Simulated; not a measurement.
# Timings for C2H6Cl2S2Si: PBE, CCSD(T) and more

C2H6Cl2S2Si has 13 atoms, and is taken here with a charge of +1 and with spin multiplicity 2. A run at the CCSD(T)/def2-TZVPP level (356 basis functions) finished in 2.5 min, on one NVIDIA H100 GPU and 2 threads of an AMD EPYC 7R13 (Zen 3). Every run below took under five minutes.

Neighbour distances: Si–Cl 2.04 to 2.06 Å, Si–S 2.10 Å, C–S 1.82 Å, C–H 1.09 Å. Single points, run with an electronic-structure code. Settings: unrestricted. Hardware for each run: one NVIDIA H100 GPU and 2 threads of an AMD EPYC 7R13 (Zen 3).

| Method | Basis | Energy (hartree) | Correlation energy (hartree) | Wall time | Notes |
| --- | --- | --- | --- | --- | --- |
| PBE-D4 | def2-TZVPP (356 functions) | −2085.08934 | – | 15 s |  |
| r²SCAN-D4 | def2-TZVPP (356 functions) | −2085.86258 | – | 16 s |  |
| B3LYP-D4 | def2-TZVPP (356 functions) | −2086.14604 | – | 7.5 s |  |
| PBE0-D4 | def2-TZVPP (356 functions) | −2085.25448 | – | 19 s |  |
| ωB97M-V | def2-TZVPP (356 functions) | −2085.87577 | – | 22 s |  |
| B2PLYP | def2-TZVPP (356 functions) | −2085.31478 | – | 28 s | 27 frozen orbitals |
| MP2 | def2-QZVPP (644 functions) | −2083.49281 | −1.25832 | 18 s | 27 frozen orbitals |
| CCSD(T) | def2-TZVPP (356 functions) | −2083.47771 | −1.30369 | 2.5 min | 27 frozen orbitals |

No ratio to PBE-D4/def2-TZVPP is drawn for the higher levels, because of different settings or searches for a lower state.

The CCSD(T)/def2-TZVPP run was launched with `dft run in.yaml --threads 2 --pin off --events-out ev --progress --plain --max-ram 32768MiB --backend cuda --devices 0, --max-vram 18GiB`.

Times are wall-clock times, each measured once on a host shared with other jobs, which makes it rough. Other jobs may have used the GPU too. The times of the program are those of a development build of December 2026. Unless noted, its times include a search for a lower state from other starts. The results hold for the settings shown, and need not be converged.
